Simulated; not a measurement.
# What HF and r²SCAN cost for CH5GaO3

CH5GaO3 has 10 atoms, and is taken here as neutral and with spin multiplicity 1. A run at the r²SCAN-D4/def2-SVP level (113 basis functions) finished in 3.0 s, on 2 threads of an Intel Xeon Platinum 8259CL (Cascade Lake).

Neighbour distances include: Ga–O 1.72 to 2.32 Å, Ga–C 2.46 Å, C–O 1.37 to 1.43 Å, Ga–H 1.52 Å. Single points, run with an electronic-structure code. Hardware for each run: 2 threads of an Intel Xeon Platinum 8259CL (Cascade Lake).
- r²SCAN-D4 (def2-SVP, 113 functions; no search from other starts): 3.0 s; energy −2191.08508 hartree, HOMO–LUMO gap 6.07 eV
- HF (STO-3G, 43 functions): 0.50 s; energy −2162.75047 hartree

No ratio is drawn from the two times, since the runs differ in settings.

The r²SCAN-D4/def2-SVP run was launched with `dft run input.yaml --threads 2 --pin off --max-ram 5220MiB --events-out events.jsonl --progress --plain --runs-dir runs`.

Each time is the wall time of a single run on a host shared with other jobs, which makes it rough. The program was a development build of December 2026, and later builds may differ in speed. Unless noted, its times include a search for a lower state from other starts. Results belong to these settings; their convergence is not shown here.
